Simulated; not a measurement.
What r²SCAN and HSE06 cost for Al15SbO24

The system is a supercell of composition Al15SbO24 with a charge of +2 per cell. A run at the HSE06 level (40 atoms, 1×1×1 shifted k mesh) finished in 18 s, on one NVIDIA H100 GPU and 4 threads of an AMD EPYC 7R13 (Zen 3). Every run below took under a minute.

Cell: 40 atoms, edges of 5.139, 10.279 and 10.279 Å, angles of 55.3°, 8.56 Å³ per atom. Single points with forces, populations and analysis of states, run with an electronic-structure code. Settings: a 1×1×1 shifted k mesh; no spin polarisation; symmetry off.

Method  Basis        Gap (eV)  Largest force (eV/Å)  Wall time  Hardware
r²SCAN  PAW, 500 eV  5.13      0.263                 15 s       4 threads, AMD EPYC 7R13 (Zen 3)
HSE06   PAW, 420 eV  6.34      0.442                 18 s       1 × NVIDIA H100 + 4 threads, AMD EPYC 7R13 (Zen 3)

No ratio is drawn from the two times, since the runs differ in hardware and settings.

The HSE06 run was launched with:
    dft run in.yaml --threads 4 --pin off --max-ram 61750MiB --runs-dir r --events-out ev --progress --plain --backend cuda --devices 0, --max-vram 37GiB

Times are wall-clock times, each measured once on a shared host, where other jobs can slow it. Other jobs may have used the GPU too. The times of the program are those of a development build of December 2026. Gaps lie between the cell's highest filled and lowest empty level on the k mesh. The 1×1×1 mesh is coarse, and a denser one would cost more. The results hold for the settings shown, and need not be converged.
